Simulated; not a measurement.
# C2H4CuNS: results and run times by method

C2H4CuNS has 9 atoms, and is taken here with a charge of −1 and with spin multiplicity 2. A run at the PBE0-D4/def2-TZVPD level (241 basis functions) took 26 s, on 4 threads of an Arm Neoverse V2, building on an earlier run.

Neighbour distances include: Cu–S 2.14 Å, Cu–N 1.82 Å, C–N 1.17 Å, C–C 1.45 Å. Single points, run with an electronic-structure code. Settings: def2-TZVPD (241 functions); unrestricted; no search from other starts; started from an earlier run. Hardware for each run: 4 threads of an Arm Neoverse V2.

| Method | Energy (hartree) | Wall time |
| --- | --- | --- |
| PBE-D4 | −2171.63159 | 28 s |
| r²SCAN-D4 | −2172.08289 | 68 s |
| PBE0-D4 | −2171.65366 | 26 s |

No ratio to PBE-D4 is drawn for r²SCAN-D4 or PBE0-D4, because of a start from an earlier run. The highest filled level lies above zero in at least one run, where the extra charge is then held only by the finite basis.

The PBE0-D4 run was launched with `dft run in.yaml --threads 4 --pin off --events-out ev --progress --plain --max-ram 3916MiB`.

Times are wall-clock times, each measured once on a host shared with other jobs, which makes it rough. The program was a development build of December 2026, and later builds may differ in speed. Results belong to these settings; their convergence is not shown here.
